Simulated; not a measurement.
# Timings for CuZn2InSe4: PBE, HSE06 and more

The system is a crystal of composition CuZn2InSe4. A run at the HSE06 level (8 atoms, 4×4×4 k mesh) finished in 6.1 min, on 4 threads of an Arm Neoverse V1. Every run below took under ten minutes.

Cell: 8 atoms, space group I-42m, edges of 7.035 Å, angles of 131.9°, 131.9° and 70.4°, 23.64 Å³ per atom. Single points with forces, stress and bands on a path, computed with an electronic-structure code. Settings: no spin polarisation. Each one ran with 4 threads of an Arm Neoverse V1.

| Method | Basis | k mesh | Gap (eV) | Pressure (GPa) | Largest force (eV/Å) | Wall time | Notes |
| --- | --- | --- | --- | --- | --- | --- | --- |
| PBE | PAW, 420 eV | 6×6×6 | 0.31 | 2.1 | 0.103 | 32 s |  |
| r²SCAN | PAW, 500 eV | 6×6×6 | 0.70 | 0.0 | 0.003 | 37 s | also fields on a grid |
| HSE06 | PAW, 420 eV | 4×4×4 | 1.43 | 0.8 | 0.188 | 6.1 min | also fields on a grid |
| PBE0 | PAW, 420 eV | 4×4×4 | 2.04 | 0.6 | 0.201 | 6.1 min |  |

No ratio to PBE is drawn for r²SCAN, HSE06 or PBE0, since the runs differ in settings.

Starting cell: 8 atoms, space group I-42m, edges of 7.116 Å, angles of 131.9°, 131.9° and 70.4°, 24.48 Å³ per atom. Relaxation of cell and atoms, run with an electronic-structure code. Settings: plane waves to 500 eV with PAW; a 6×6×6 k mesh; no spin polarisation. r²SCAN took 1.8 min on 4 threads of an Arm Neoverse V1. Result: relaxed volume 23.64 Å³/atom, gap 0.70 eV.

The HSE06 run was launched with `dft run input.yaml --threads 4 --pin off --max-ram 5529MiB --backend cpu --events-out ev --progress --plain --runs-dir out`.

Each time is the wall time of a single run on a shared host, where other jobs can slow it. The times of the program are those of a development build of December 2026. Gaps are read on the k mesh, which can miss the band edges. Results belong to these settings; their convergence is not shown here.
